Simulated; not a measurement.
# CuSn3O8: results and run times by method

The system is a crystal of composition CuSn3O8. A relaxation of cell and atoms at the r²SCAN level (12 atoms, 8×8×8 k mesh) finished in 3.3 min, on 2 threads of an Intel Xeon 6975P-C (Granite Rapids). Every run below took under ten minutes.

Starting cell: 12 atoms, space group Immm, edges of 5.614 Å, angles of 108.2°, 108.2° and 112.1°, 11.33 Å³ per atom. Relaxation of cell and atoms, computed with an electronic-structure code. Settings: plane waves to 500 eV with PAW; an 8×8×8 k mesh; no spin polarisation. r²SCAN took 3.3 min on 2 threads of an Intel Xeon 6975P-C (Granite Rapids). Result: relaxed volume 11.55 Å³/atom, no gap.

Starting cell: 12 atoms, space group Immm, edges of 5.696 Å, angles of 108.1°, 108.1° and 112.3°, 11.83 Å³ per atom. Relaxation of cell and atoms, run with an electronic-structure code. Settings: plane waves to 420 eV with PAW; an 8×8×8 k mesh; no spin polarisation. PBE took 5.5 min on 2 threads of an Arm Neoverse V1. Result: relaxed volume 12.07 Å³/atom, no gap.

The r²SCAN run was launched with `dft run input.yaml --threads 2 --pin off --max-ram 5120MiB --backend cpu --events-out ev --progress --plain --runs-dir out`.

Times are wall-clock times, each measured once on a host shared with other jobs, which makes it rough. The program was a development build of December 2026, and later builds may differ in speed. Results belong to these settings; their convergence is not shown here.
